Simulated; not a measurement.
# The cost of calculations on PtAu2

PtAu2 has 3 atoms, and is taken here as neutral and with spin multiplicity 5, which need not be its ground state. A run at the CCSD(T)/def2-TZVP level (120 basis functions) needed 68 s, on 2 threads of an Arm Neoverse V1, building on an earlier run. Every run below took under five minutes.

Neighbour distances: Au–Au 2.71 Å, Pt–Au 2.66 Å. Single points, computed with an electronic-structure code. Settings: def2-TZVP (120 functions); unrestricted; no search from other starts; core potential; started from an earlier run. Each one ran with 2 threads of an Arm Neoverse V1.

| Method | Energy (hartree) | Correlation energy (hartree) | Wall time | Notes |
| --- | --- | --- | --- | --- |
| LDA | −390.20419 | – | 10 s |  |
| PBE-D4 | −390.89943 | – | 36 s |  |
| B97M-V | −390.71848 | – | 54 s |  |
| r²SCAN-D4 | −390.93941 | – | 26 s |  |
| HF | −387.97351 | – | 3.8 s |  |
| B3LYP-D4 | −390.90586 | – | 18 s |  |
| LC-ωPBE | −390.77020 | – | 17 s |  |
| r²SCANh-D4 | −390.85988 | – | 30 s |  |
| PBE-QIDH | −390.16248 | – | 17 s | no frozen orbitals |
| RPA@PBE | −389.51339 | −1.64125 | 31 s | no frozen orbitals |
| CCSD(T) | −389.15679 | −1.18328 | 68 s | no frozen orbitals |

No ratio to PBE-D4 is drawn for the higher levels, because of different settings or a start from an earlier run.

The CCSD(T) run was launched with `dft run in.yaml --threads 2 --pin off --events-out ev --progress --plain --max-ram 4352MiB`.

Times are wall-clock times, each measured once on a host shared with other jobs, which makes it rough. The program was a development build of December 2026, and later builds may differ in speed. The results hold for the settings shown, and need not be converged.
